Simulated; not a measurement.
# BSiNH4 at 6 levels of theory: results, times and hardware

BSiNH4 has 7 atoms, and is taken here as neutral and with spin multiplicity 1. A run at the CCSD(T)/def2-TZVPP level (160 basis functions) finished in 23 s, on 2 threads of an Intel Xeon Platinum 8259CL (Cascade Lake). Every run below took under a minute.

Neighbour distances: Si–N 2.04 Å, B–Si 1.86 Å, N–H 1.01 Å, B–H 1.19 Å. Single points, run with an electronic-structure code. Settings: def2-TZVPP (160 functions). Hardware for each run: 2 threads of an Intel Xeon Platinum 8259CL (Cascade Lake).
- PBE-D4: 2.1 s; energy −371.16239 hartree
- r²SCAN-D4: 3.6 s; energy −371.33765 hartree
- B3LYP-D4: 2.9 s; energy −371.45418 hartree
- PBE0-D4: 2.9 s; energy −371.19498 hartree, HOMO–LUMO gap 2.51 eV
- ωB97M-V: 8.0 s; energy −371.35569 hartree
- CCSD(T) (7 frozen orbitals): 23 s; energy −370.79500 hartree, correlation energy −0.48651 hartree

With matching settings and hardware, r²SCAN-D4 took about 1.7 times as long as PBE-D4, ωB97M-V about 3.8 times and CCSD(T) about 11 times.

The CCSD(T) run was launched with `dft run in.yaml --threads 2 --pin off --events-out ev --progress --plain --max-ram 4352MiB`.

Times are wall-clock times, each measured once on a host shared with other jobs, which makes it rough. The times of the program are those of a development build of December 2026. Unless noted, its times include a search for a lower state from other starts. Results belong to these settings; their convergence is not shown here.
